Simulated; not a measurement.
# CH2BLiMg at 2 levels of theory: results, times and hardware

CH2BLiMg has 6 atoms, and is taken here as neutral and with spin multiplicity 1. A run at the r²SCAN-D4/def2-SVP level (65 basis functions) needed 4.5 s, on 1 thread of an Intel Xeon at 2.5 GHz (Skylake/Cascade Lake). Every run below took under ten seconds.

Neighbour distances include: Mg–C 1.94 Å, Li–Mg 2.78 Å, B–C 1.34 Å, Li–C 2.15 Å. Single points, computed with an electronic-structure code. Each run used 1 thread of an Intel Xeon at 2.5 GHz (Skylake/Cascade Lake).
- r²SCAN-D4 (def2-SVP, 65 functions; no search from other starts): 4.5 s; energy −271.38760 hartree
- HF (STO-3G, 26 functions): 0.73 s; energy −267.24480 hartree

No ratio is drawn from the two times, since the runs differ in settings.

The r²SCAN-D4/def2-SVP run was launched with `dft run input.yaml --threads 1 --pin off --max-ram 2610MiB --events-out events.jsonl --progress --plain --runs-dir runs`.

Times are wall-clock times, each measured once on a shared host, where other jobs can slow it. The times of the program are those of a development build of December 2026. Unless noted, its times include a search for a lower state from other starts. Results belong to these settings; their convergence is not shown here.
